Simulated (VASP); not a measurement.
Timings for AgBr2: PBE and r²SCAN

The system is a crystal of composition AgBr2. A run at the r²SCAN level (6 atoms, 7×7×7 k mesh) finished in 11 min in VASP, with 1 MPI rank on an AMD EPYC (Zen 3).

Starting cell: 6 atoms, space group Fd-3m, edges of 6.082 Å, angles of 60°, 26.51 Å³ per atom. Relaxation of cell and atoms, run with VASP 6.6.1. Settings: plane waves to 600 eV with PAW (Ag, Br); an 8×8×8 k mesh; no spin polarisation. PBE took 7.9 min with 1 MPI rank on an Intel Xeon. Result: relaxed volume 29.60 Å³/atom, no gap.

Another cell: 6 atoms, space group Fd-3m, edges of 5.850 Å, angles of 60°, 23.60 Å³ per atom. Single point, computed with VASP 6.6.1. Settings: plane waves to 550 eV with PAW (Ag, Br); a 7×7×7 k mesh; no spin polarisation. r²SCAN took 11 min with 1 MPI rank on an AMD EPYC (Zen 3). Result: no gap, pressure 8.4 GPa.

The time of r²SCAN includes a first step with PBE, which took 2.2 min.

Each step of the r²SCAN run was launched with:
    mpirun -np 1 vasp_std > vasp.out

Times are wall-clock times, each measured once on a host shared with other jobs, which makes it rough. The results hold for the settings shown, and need not be converged.
